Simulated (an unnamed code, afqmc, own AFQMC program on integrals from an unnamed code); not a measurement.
The cost of calculations on C2H4Br2Si

C2H4Br2Si has 9 atoms, and is taken here as neutral and with spin multiplicity 1. A run at the CCSD(T)/def2-QZVPP level (482 basis functions) needed 43 s in the unnamed code, on one NVIDIA H100 GPU and 1 thread of an AMD EPYC 7R13 (Zen 3).

Neighbour distances include: Si–Br 2.22 Å, Si–C 1.85 Å, C–C 1.34 Å, Si–H 1.49 Å. Single points, run with the unnamed code. Each run used one NVIDIA H100 GPU and 1 thread of an AMD EPYC 7R13 (Zen 3).

Method   Basis                       Energy (hartree)  Correlation energy (hartree)  Wall time  Notes
PBE      def2-TZVP (219 functions)   −5515.50796       –                             7.0 s      unrestricted
r²SCAN   def2-TZVP (219 functions)   −5516.43745       –                             9.5 s      unrestricted
HF       def2-SVP (130 functions)    −5511.13377       –                             4.4 s      unrestricted
B3LYP    def2-TZVP (219 functions)   −5516.61874       –                             13 s       unrestricted
PBE0     def2-TZVP (219 functions)   −5515.72638       –                             9.5 s      unrestricted
ωB97M-V  def2-TZVP (219 functions)   −5516.19643       –                             12 s       unrestricted
B2PLYP   def2-TZVP (219 functions)   −5515.50811       –                             9.5 s      35 frozen orbitals; unrestricted
CCSD(T)  def2-TZVPP (256 functions)  −5512.80722       −0.84922                      7.0 s      35 frozen orbitals
CCSD(T)  def2-QZVPP (482 functions)  −5512.98214       −0.91314                      43 s       35 frozen orbitals

No ratio to PBE/def2-TZVP is drawn for the higher levels, because of different settings or searches for a lower state.

The geometry is the same as above. Single point, run with afqmc (an in-house AFQMC program). Settings: def2-SVP (130 functions); 30 correlated electrons; integrals made beforehand. AFQMC/CISD (phaseless, with the CISD trial state; statistical error 0.37 millihartree) result: energy −5511.80389 hartree.

The CCSD(T)/def2-QZVPP run was launched with:
    dft run in.yaml --threads 1 --pin off --events-out ev --progress --plain --max-ram 16896MiB --backend cuda --devices 0, --max-vram 18GiB

Times are wall-clock times, each measured once on a shared host, where other jobs can slow it. Other jobs may have used the GPU too. The unnamed code was a development build of December 2026, and later builds may differ in speed. Unless noted, its times include a search for a lower state from other starts. Results belong to these settings; their convergence is not shown here.
